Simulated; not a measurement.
# C5H7 at 4 levels of theory: results, times and hardware

C5H7 (SMILES [C-]#CC(C)C) has 12 atoms, and is taken here with a charge of −1 and with spin multiplicity 1. A run at the CCSD(T)/def2-SVPD level (156 basis functions) finished in 25 s, on 4 threads of an Arm Neoverse V1. Every run below took under a minute.

Neighbour distances: C–C 1.25 to 1.53 Å, C–H 1.10 to 1.11 Å. Single points, run with an electronic-structure code. Hardware for each run: 4 threads of an Arm Neoverse V1.

| Method | Basis | Energy (hartree) | Correlation energy (hartree) | HOMO–LUMO gap (eV) | Wall time | Notes |
| --- | --- | --- | --- | --- | --- | --- |
| PBE0 | def2-TZVPD (248 functions) | −194.48404 | – | 4.42 | 4.8 s | also forces |
| MP2 | def2-TZVPPD (304 functions) | −194.22697 | −0.84360 | – | 6.9 s | 5 frozen orbitals |
| CCSD(T) | def2-SVPD (156 functions) | −193.97792 | −0.80288 | – | 25 s | 5 frozen orbitals |

No ratio to PBE0/def2-TZVPD is drawn for MP2/def2-TZVPPD or CCSD(T)/def2-SVPD, since the runs differ in settings.

Another geometry was used too. Neighbour distances: C–C 1.23 to 1.54 Å, C–H 1.09 to 1.11 Å. Single point, run with an electronic-structure code. Settings: def2-SVPD (156 functions); no search from other starts. r²SCAN-D4 took 1.8 s on 4 threads of an Arm Neoverse V1. Result: energy −194.39784 hartree.

The CCSD(T)/def2-SVPD run was launched with `dft run input.yaml --threads 4 --pin off --max-ram 7830MiB --events-out events.jsonl --progress --plain --runs-dir runs`.

Times are wall-clock times, each measured once on a host shared with other jobs, which makes it rough. The program was a development build of December 2026, and later builds may differ in speed. Unless noted, its times include a search for a lower state from other starts. The results hold for the settings shown, and need not be converged.
